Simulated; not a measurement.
# What PBE and HSE06 cost for B27P27F

The system is a supercell of composition B27P27F. A run at the HSE06 level (55 atoms, 1×1×1 shifted k mesh) needed 1.9 min, on 8 threads of an Arm Neoverse V2.

Cell: 55 atoms, edges of 9.648 Å, angles of 60°, 11.55 Å³ per atom. Single points with forces, computed with an electronic-structure code. Settings: spin-polarised; total moment held. Each one ran with 8 threads of an Arm Neoverse V2.

| Method | Basis | k mesh | Gap (eV) | Largest force (eV/Å) | Net moment (μB) | Wall time |
| --- | --- | --- | --- | --- | --- | --- |
| PBE | PAW (an earlier set), 420 eV | 2×2×2 shifted | none | 0.389 | 1.00 | 27 s |
| r²SCAN | PAW (an earlier set), 500 eV | 1×1×1 shifted | 0.13 | 0.049 | 1.00 | 17 s |
| HSE06 | PAW (an earlier set), 420 eV | 1×1×1 shifted | 0.44 | 0.116 | 1.00 | 1.9 min |

No ratio to PBE is drawn for r²SCAN or HSE06, since the runs differ in settings. At one k point in this cell, the results of HSE06 may be off.

The HSE06 run was launched with `dft run input.yaml --threads 8 --pin off --max-ram 18841MiB --backend cpu --events-out ev --progress --plain --runs-dir out`.

Times are wall-clock times, each measured once on a host shared with other jobs, which makes it rough. The program was a development build of December 2026, and later builds may differ in speed. With spin, its times can include a search for a lower state. Gaps lie between the cell's highest filled and lowest empty level on the k mesh. The 1×1×1 mesh is coarse, and a denser one would cost more. Results belong to these settings; their convergence is not shown here.
